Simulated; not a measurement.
# What PBE and HSE06 cost for CuSi16C16

The system is a supercell of composition CuSi16C16 with a charge of −1 per cell. A run at the HSE06 level (33 atoms, 1×1×1 shifted k mesh) needed 6.0 s, on 8 threads of an AMD EPYC 9R45 (Zen 5), building on an earlier run.

Cell: 33 atoms, edges of 6.188, 6.188 and 10.129 Å, angles of 90°, 90° and 120°, 10.18 Å³ per atom. Single points with forces, computed with an electronic-structure code. Settings: a 1×1×1 shifted k mesh; no spin polarisation. Hardware for each run: 8 threads of an AMD EPYC 9R45 (Zen 5).
- PBE (plane waves to 550 eV with PAW (an earlier set)): 1.1 s; gap 0.64 eV, largest force 0.026 eV/Å
- r²SCAN (plane waves to 500 eV with PAW (an earlier set)): 1.5 s; gap 0.76 eV, largest force 0.320 eV/Å
- HSE06 (plane waves to 420 eV with PAW (an earlier set); started from an earlier run; also populations and analysis of states): 6.0 s; largest force 0.203 eV/Å

No ratio to PBE is drawn for r²SCAN or HSE06, since the runs differ in settings. At one k point in this cell, the results of HSE06 may be off.

The HSE06 run was launched with `dft run input.yaml --threads 8 --pin off --max-ram 19783MiB --backend cpu --events-out ev --progress --plain --runs-dir out`.

Times are wall-clock times, each measured once on a host shared with other jobs, which makes it rough. The program was a development build of December 2026, and later builds may differ in speed. Gaps lie between the cell's highest filled and lowest empty level on the k mesh. The 1×1×1 mesh is coarse, and a denser one would cost more. The results hold for the settings shown, and need not be converged.
